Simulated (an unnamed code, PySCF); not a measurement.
GeSiNH5O at 11 levels of theory: results, times and hardware

GeSiNH5O (SMILES [NH2][GeH]1[O][SiH2]1) has 9 atoms, and is taken here as neutral and with spin multiplicity 1. A run at the CCSD(T)/def2-TZVPP level (222 basis functions) needed 2.9 min in the unnamed code, on 4 threads of an Arm Neoverse N1.

Neighbour distances include: Ge–Si 2.26 Å, Ge–O 1.90 Å, Ge–N 1.81 Å, Si–O 1.65 Å. Single points, computed with the unnamed code. Each run used 4 threads of an Arm Neoverse N1.

Method     Basis                       Energy (hartree)  Correlation energy (hartree)  HOMO–LUMO gap (eV)  Dipole (D)  Wall time  Notes
PBE-D4     def2-TZVPP (222 functions)  −2498.96923       –                             3.73                2.55        3.4 s      also forces
r²SCAN-D4  def2-TZVPP (222 functions)  −2499.47614       –                             4.21                2.58        7.0 s      also forces
PBE0-D4    def2-TZVPP (222 functions)  −2499.05020       –                             5.71                –           4.2 s
ωB97M-V    def2-TZVPP (222 functions)  −2499.38913       –                             9.55                2.76        17 s       also forces
ωB97X-V    def2-TZVPP (222 functions)  −2499.29356       –                             9.96                –           12 s
B2PLYP     def2-TZVPP (222 functions)  −2498.99476       –                             –                   –           8.0 s      16 frozen orbitals
MP2        def2-QZVPP (423 functions)  −2497.80683       −1.13481                      –                   –           28 s       16 frozen orbitals
CCSD(T)    def2-TZVPP (222 functions)  −2497.49707       −0.88300                      –                   –           2.9 min    16 frozen orbitals

On like hardware and at like settings, r²SCAN-D4/def2-TZVPP took about 2.1 times as long as PBE-D4/def2-TZVPP, and ωB97M-V/def2-TZVPP about 4.8 times. No ratio to PBE-D4/def2-TZVPP is drawn for the other higher levels, since the runs differ in settings.

Neighbour distances include: Ge–Si 2.26 Å, Ge–O 1.90 Å, Ge–N 1.81 Å, Si–O 1.65 Å. Single points, run with PySCF 2.14.0. Each one ran with 1 thread of an Arm Neoverse V1.

Method  Basis                      Energy (hartree)  Correlation energy (hartree)  HOMO–LUMO gap (eV)  Dipole (D)  Notes
SVWN5   def2-TZVP (177 functions)  −2494.27198       –                             3.66                2.66        also forces
HF      def2-TZVP (177 functions)  −2496.61159       –                             11.55               3.10        also forces
B3LYP   6-31G* (94 functions)      −2499.24997       –                             5.22                2.97        Cartesian functions; also forces
MP2     def2-TZVP (177 functions)  −2497.42177       −0.81018                      –                   –           16 frozen orbitals

No ratio to SVWN5/def2-TZVP is drawn for B3LYP/6-31G* or MP2/def2-TZVP, since the runs differ in settings.

The CCSD(T)/def2-TZVPP run was launched with:
    dft run in.yaml --threads 4 --pin off --events-out ev --progress --plain --max-ram 10444MiB

Times are wall-clock times, each measured once on a host shared with other jobs, which makes it rough. The times of the unnamed code are those of a development build of December 2026. Unless noted, its times include a search for a lower state from other starts. The results hold for the settings shown, and need not be converged.
